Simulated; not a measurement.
# Timings for C6H11: PBE, CCSD(T) and more

C6H11 has 17 atoms, and is taken here as neutral and with spin multiplicity 2. A run at the CCSD(T)/def2-SVP level (139 basis functions) took 1.8 min, on 4 threads of an Arm Neoverse V1, building on an earlier run. Every run below took under five minutes.

Neighbour distances: C–C 1.48 to 1.57 Å, C–H 1.09 to 1.10 Å. Single points, run with an electronic-structure code. Settings: unrestricted; no search from other starts; started from an earlier run. Each run used 4 threads of an Arm Neoverse V1.

| Method | Basis | Energy (hartree) | Correlation energy (hartree) | Dipole (D) | Wall time | Notes |
| --- | --- | --- | --- | --- | --- | --- |
| PBE-D4 | def2-TZVP (252 functions) | −234.93252 | – | 0.46 | 8.5 s | also forces |
| revPBE-D4 | def2-TZVP (252 functions) | −235.22520 | – | – | 7.5 s |  |
| B97M-V | def2-TZVP (252 functions) | −235.25946 | – | – | 26 s |  |
| r²SCAN-D4 | def2-TZVP (252 functions) | −235.11000 | – | – | 12 s |  |
| PBE0-D4 | def2-TZVP (252 functions) | −234.97512 | – | – | 12 s |  |
| PBE-QIDH | def2-TZVP (252 functions) | −234.92020 | – | – | 15 s | 6 frozen orbitals |
| MP2 | def2-TZVP (252 functions) | −234.59147 | −0.97331 | – | 11 s | 6 frozen orbitals |
| CCSD(T) | def2-SVP (139 functions) | −234.29817 | −0.92689 | – | 1.8 min | 6 frozen orbitals |

No ratio to PBE-D4/def2-TZVP is drawn for the higher levels, since the runs differ in settings.

The CCSD(T)/def2-SVP run was launched with `dft run in.yaml --threads 4 --pin off --events-out ev --progress --plain --max-ram 4787MiB`.

Each time is the wall time of a single run on a shared host, where other jobs can slow it. The times of the program are those of a development build of December 2026. Results belong to these settings; their convergence is not shown here.
